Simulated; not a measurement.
# How long does CCSD(T) take for Si2H4OCl2?

Si2H4OCl2 (SMILES O[Si]([SiH3])(Cl)Cl) has 9 atoms, and is taken here as neutral and with spin multiplicity 1. A run at the CCSD(T)/def2-TZVPP level (255 basis functions) finished in 69 s, on 4 threads of an Intel Xeon at 2.6 GHz.

Neighbour distances include: Si–Cl 2.06 Å, Si–Si 2.33 Å, Si–O 1.63 Å, Si–H 1.48 Å. Single points, run with an electronic-structure code. Hardware for each run: 4 threads of an Intel Xeon at 2.6 GHz.

| Method | Basis | Energy (hartree) | Correlation energy (hartree) | HOMO–LUMO gap (eV) | Dipole (D) | Wall time | Notes |
| --- | --- | --- | --- | --- | --- | --- | --- |
| LDA | def2-TZVPP (255 functions) | −1571.40623 | – | 6.08 | – | 1.2 s |  |
| revPBE-D4 | def2-TZVPP (255 functions) | −1576.96089 | – | 6.22 | – | 1.6 s |  |
| B97M-V | def2-TZVPP (255 functions) | −1576.84869 | – | 6.70 | – | 5.5 s |  |
| r²SCAN-D4 | def2-TZVPP (255 functions) | −1577.11068 | – | 6.77 | 0.94 | 3.7 s | also forces |
| HSE06-D4 | def2-TZVPP (255 functions) | −1576.60535 | – | 7.48 | – | 3.3 s |  |
| PBE0-D4 | def2-TZVPP (255 functions) | −1576.63782 | – | 8.25 | – | 2.8 s |  |
| ωB97X-V | def2-TZVPP (255 functions) | −1577.00379 | – | 12.62 | – | 6.5 s |  |
| B2PLYP | def2-TZVPP (255 functions) | −1576.70601 | – | – | – | 4.2 s | 21 frozen orbitals |
| MP2 | def2-QZVPP (457 functions) | −1575.28806 | −0.93691 | – | – | 15 s | 21 frozen orbitals |
| RPA@PBE | def2-TZVPP (255 functions) | −1575.66906 | −1.43487 | – | – | 3.5 s | 21 frozen orbitals |
| CCSD(T) | def2-TZVPP (255 functions) | −1575.25812 | −0.95419 | – | – | 69 s | 21 frozen orbitals |

With matching settings and hardware, B2PLYP/def2-TZVPP took about 3.4 times as long as LDA/def2-TZVPP, RPA@PBE/def2-TZVPP about 2.8 times and CCSD(T)/def2-TZVPP about 55 times. No ratio to LDA/def2-TZVPP is drawn for r²SCAN-D4/def2-TZVPP or MP2/def2-QZVPP, since the runs differ in settings.

Neighbour distances include: Si–Cl 2.06 Å, Si–Si 2.33 Å, Si–O 1.63 Å, Si–H 1.48 Å. The geometry need not be a minimum. Single points, run with an electronic-structure code.

| Method | Basis | Energy (hartree) | Correlation energy (hartree) | Wall time | Hardware | Notes |
| --- | --- | --- | --- | --- | --- | --- |
| PBE-D4 | def2-TZVPP (255 functions) | −1576.50532 | – | 1.8 s | 4 threads, AMD EPYC 7R13 (Zen 3) |  |
| MP2 | def2-QZVPP (457 functions) | −1575.28806 | −0.93691 | 4.9 s | 1 × NVIDIA H100 + 4 threads, AMD EPYC 7R13 (Zen 3) | 21 frozen orbitals |
| CCSD(T) | def2-TZVPP (255 functions) | −1575.25812 | −0.95418 | 7.5 s | 1 × NVIDIA H100 + 4 threads, AMD EPYC 7R13 (Zen 3) | 21 frozen orbitals |

No ratio to PBE-D4/def2-TZVPP is drawn for MP2/def2-QZVPP or CCSD(T)/def2-TZVPP, since the runs differ in hardware or settings.

Neighbour distances at the start include: Si–Cl 2.06 Å, Si–Si 2.33 Å, Si–O 1.64 Å, Si–H 1.48 to 1.49 Å. Geometry optimisation, computed with an electronic-structure code. Settings: def2-TZVP (203 functions). PBE0-D4 took 14 s on one NVIDIA H100 GPU and 4 threads of an AMD EPYC 7R13 (Zen 3). Result: energy −1576.63559 hartree, dipole 0.91 D.

The CCSD(T)/def2-TZVPP (CPU) run was launched with `dft run in.yaml --threads 4 --pin off --events-out ev --progress --plain --max-ram 10444MiB`.

Times are wall-clock times, each measured once on a host shared with other jobs, which makes it rough. Other jobs may have used the GPU too. The program was a development build of December 2026, and later builds may differ in speed. Unless noted, its times include a search for a lower state from other starts. Results belong to these settings; their convergence is not shown here.
